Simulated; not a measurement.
# The cost of calculations on BeS2

The system is a crystal of composition BeS2. A run at the r²SCAN level (6 atoms, 8×8×8 k mesh) needed 23 s, on 1 thread of an Intel Xeon at 2.7 GHz.

Cell: 6 atoms, space group Ibam, edges of 5.685 Å, angles of 140.3°, 76.9° and 117.2°, 16.97 Å³ per atom. Single points with forces and stress, computed with an electronic-structure code. Settings: an 8×8×8 k mesh; no spin polarisation. Each one ran with 1 thread of an Intel Xeon at 2.7 GHz.
- PBE (plane waves to 420 eV with PAW; also bands on a path, DOS, Bader charges and populations): 2.4 min; gap 1.62 eV, pressure 0.0 GPa, largest force 0.003 eV/Å
- r²SCAN (plane waves to 500 eV with PAW): 23 s; gap 1.92 eV, pressure −0.7 GPa, largest force 0.165 eV/Å

No cost ratio is given, since the runs differ in settings.

The r²SCAN run was launched with `dft run input.yaml --threads 1 --pin off --max-ram 2560MiB --backend cpu --events-out ev --progress --plain --runs-dir out`.

Each time is the wall time of a single run on a host shared with other jobs, which makes it rough. The program was a development build of December 2026, and later builds may differ in speed. Gaps are read on the k mesh, which can miss the band edges. Results belong to these settings; their convergence is not shown here.
